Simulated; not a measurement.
# Nb5: results and run times by method

Nb5 has 5 atoms, and is taken here with a charge of +1 and with spin multiplicity 5, which need not be its ground state. A run at the MP2/def2-TZVP level (200 basis functions) took 22 s, on 4 threads of an Arm Neoverse V1, building on an earlier run. Every run below took under five minutes.

Neighbour distances: Nb–Nb 2.25 to 4.06 Å. Single points, run with an electronic-structure code. Settings: unrestricted; no search from other starts. Hardware for each run: 4 threads of an Arm Neoverse V1.
- PBE-D4 (def2-TZVP, 200 functions; core potential; started from an earlier run): 13 s; energy −284.66023 hartree
- revPBE-D4 (def2-TZVP, 200 functions; core potential; started from an earlier run): 15 s; energy −284.79876 hartree
- r²SCAN-D4 (def2-TZVP, 200 functions; core potential; started from an earlier run): 36 s; energy −284.62878 hartree
- HF (STO-3G, 135 functions): 62 s; energy −18579.72508 hartree
- PBE0-D4 (def2-TZVP, 200 functions; core potential; started from an earlier run): 42 s; energy −284.39646 hartree
- MP2 (def2-TZVP, 200 functions; no frozen orbitals; core potential; started from an earlier run): 22 s; energy −283.11037 hartree, correlation energy −1.79446 hartree

No ratio to PBE-D4/def2-TZVP is drawn for r²SCAN-D4/def2-TZVP, PBE0-D4/def2-TZVP or MP2/def2-TZVP, because of a start from an earlier run. ⟨S²⟩ of the unrestricted determinant reaches 10.84, against 6.00 for a pure spin state.

The MP2/def2-TZVP run was launched with `dft run in.yaml --threads 4 --pin off --events-out ev --progress --plain --max-ram 4787MiB`.

Each time is the wall time of a single run on a host shared with other jobs, which makes it rough. The program was a development build of December 2026, and later builds may differ in speed. Results belong to these settings; their convergence is not shown here.
